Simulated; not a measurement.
The cost of calculations on Ga31Sb32

The system is a supercell of composition Ga31Sb32. A run at the HSE06 level (63 atoms, 1×1×1 shifted k mesh) needed 6.2 min, on one NVIDIA H100 GPU and 4 threads of an AMD EPYC 7R13 (Zen 3). Every run below took under ten minutes.

Cell: 63 atoms, edges of 12.227 Å, angles of 90°, 29.01 Å³ per atom. Single point with forces, populations, fields on a grid and analysis of states, computed with an electronic-structure code. Settings: plane waves to 420 eV with PAW; a 1×1×1 shifted k mesh; spin-polarised; symmetry off. HSE06 took 6.2 min on one NVIDIA H100 GPU and 4 threads of an AMD EPYC 7R13 (Zen 3). Result: largest force 0.230 eV/Å.

At one k point in this cell, the results of HSE06 may be off.

Starting cell: 63 atoms, edges of 12.227 Å, angles of 90°, 29.01 Å³ per atom. Its atoms' positions may differ from those above. Relaxation of the atoms, run with an electronic-structure code. Further output: populations. Settings: plane waves to 420 eV with PAW; a 1×1×1 shifted k mesh; spin-polarised; symmetry off. PBEsol took 7.2 s on one NVIDIA GB200 GPU and 8 threads of an Arm Neoverse V2. Result: no gap, net moment 0.92 μB.

The HSE06 run was launched with:
    dft run in.yaml --threads 4 --pin off --max-ram 61750MiB --runs-dir r --events-out ev --progress --plain --backend cuda --devices 0, --max-vram 37GiB

Each time is the wall time of a single run on a shared host, where other jobs can slow it. Other jobs may have used the GPU too. The program was a development build of December 2026, and later builds may differ in speed. With spin, its times can include a search for a lower state. The 1×1×1 mesh is coarse, and a denser one would cost more. The results hold for the settings shown, and need not be converged.
